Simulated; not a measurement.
GaNH3OBr: results and run times by method

GaNH3OBr (SMILES [NH2][Ga]([OH])[Br]) has 7 atoms, and is taken here as neutral and with spin multiplicity 1. A run at the CCSD(T)/def2-TZVPP level (200 basis functions) needed 24 s, on 4 threads of an Intel Xeon 6975P-C (Granite Rapids).

Neighbour distances include: Ga–Br 2.27 Å, Ga–O 1.78 Å, Ga–N 1.81 Å, O–H 0.96 Å. Single points, computed with an electronic-structure code. Each one ran with 4 threads of an Intel Xeon 6975P-C (Granite Rapids).

Method     Basis                       Energy (hartree)  Correlation energy (hartree)  HOMO–LUMO gap (eV)  Dipole (D)  Wall time  Notes
LDA        def2-TZVPP (200 functions)  −4623.38718       –                             4.57                –           0.55 s
BLYP-D4    def2-TZVPP (200 functions)  −4631.04071       –                             4.50                –           0.90 s
B97M-V     def2-TZVPP (200 functions)  −4630.09774       –                             5.16                –           3.1 s
r²SCAN-D4  def2-TZVPP (200 functions)  −4630.87709       –                             5.30                3.48        1.9 s      also forces
HSE06-D4   def2-TZVPP (200 functions)  −4630.27387       –                             6.20                –           1.6 s
PBE0-D4    def2-TZVPP (200 functions)  −4630.27609       –                             6.98                –           1.5 s
ωB97X-V    def2-TZVPP (200 functions)  −4630.50986       –                             11.48               –           3.2 s
PBE-QIDH   def2-TZVPP (200 functions)  −4629.61388       –                             –                   –           2.5 s      20 frozen orbitals
MP2        def2-QZVPP (382 functions)  −4628.55770       −1.55490                      –                   –           9.0 s      20 frozen orbitals
RPA@PBE    def2-TZVPP (200 functions)  −4628.27461       −1.43641                      –                   –           2.3 s      20 frozen orbitals
CCSD(T)    def2-TZVPP (200 functions)  −4627.90187       −0.99538                      –                   –           24 s       20 frozen orbitals

With matching settings and hardware, PBE-QIDH/def2-TZVPP took about 0.80 times as long as B97M-V/def2-TZVPP, RPA@PBE/def2-TZVPP about 0.75 times and CCSD(T)/def2-TZVPP about 7.7 times. A ratio under one can come from fewer iterations or a quieter host. No ratio to B97M-V/def2-TZVPP is drawn for MP2/def2-QZVPP, since the runs differ in settings.

The CCSD(T)/def2-TZVPP run was launched with:
    dft run in.yaml --threads 4 --pin off --events-out ev --progress --plain --max-ram 10444MiB

Each time is the wall time of a single run on a shared host, where other jobs can slow it. The times of the program are those of a development build of December 2026. Unless noted, its times include a search for a lower state from other starts. Results belong to these settings; their convergence is not shown here.
